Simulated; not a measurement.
# What HF and r²SCAN cost for C3H3NaZn

C3H3NaZn has 8 atoms, and is taken here as neutral and with spin multiplicity 1. A run at the r²SCAN-D4/def2-SVP level (103 basis functions) finished in 4.2 s, on 2 threads of an Intel Xeon at 2.5 GHz (Skylake/Cascade Lake).

Neighbour distances include: Na–Zn 2.61 Å, Zn–C 2.19 Å, Na–C 2.26 to 2.96 Å, C–C 1.37 to 1.48 Å. No bond of normal length joins C3HNaZn, H and H, which come within 0.80 Å. Single points, computed with an electronic-structure code. Each run used 2 threads of an Intel Xeon at 2.5 GHz (Skylake/Cascade Lake).

| Method | Basis | Energy (hartree) | HOMO–LUMO gap (eV) | Wall time | Notes |
| --- | --- | --- | --- | --- | --- |
| r²SCAN-D4 | def2-SVP (103 functions) | −2057.10209 | 2.58 | 4.2 s | no search from other starts |
| HF | STO-3G (45 functions) | −2030.83354 | – | 4.2 s |  |

No cost ratio is given, since the runs differ in settings.

The r²SCAN-D4/def2-SVP run was launched with `dft run input.yaml --threads 2 --pin off --max-ram 4350MiB --events-out events.jsonl --progress --plain --runs-dir runs`.

Each time is the wall time of a single run on a host shared with other jobs, which makes it rough. The times of the program are those of a development build of December 2026. Unless noted, its times include a search for a lower state from other starts. Results belong to these settings; their convergence is not shown here.
